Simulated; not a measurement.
# Timings for AlSiH4OClF: HF and r²SCAN

AlSiH4OClF has 9 atoms, and is taken here with a charge of +1 and with spin multiplicity 1. A run at the r²SCAN-D4/def2-SVP level (102 basis functions) needed 6.6 s, on 1 thread of an Intel Xeon at 2.5 GHz (Skylake/Cascade Lake). Every run below took under ten seconds.

Neighbour distances include: Si–Cl 2.06 Å, Al–Cl 2.26 Å, Si–F 1.57 Å, Si–O 1.68 Å. Single points, computed with an electronic-structure code. Each one ran with 1 thread of an Intel Xeon at 2.5 GHz (Skylake/Cascade Lake).

| Method | Basis | Energy (hartree) | HOMO–LUMO gap (eV) | Wall time | Notes |
| --- | --- | --- | --- | --- | --- |
| r²SCAN-D4 | def2-SVP (102 functions) | −1168.87323 | 5.78 | 6.6 s | no search from other starts |
| HF | STO-3G (41 functions) | −1153.41140 | – | 1.3 s |  |

No cost ratio is given, since the runs differ in settings.

The r²SCAN-D4/def2-SVP run was launched with `dft run input.yaml --threads 1 --pin off --max-ram 2610MiB --events-out events.jsonl --progress --plain --runs-dir runs`.

Times are wall-clock times, each measured once on a shared host, where other jobs can slow it. The times of the program are those of a development build of December 2026. Unless noted, its times include a search for a lower state from other starts. The results hold for the settings shown, and need not be converged.
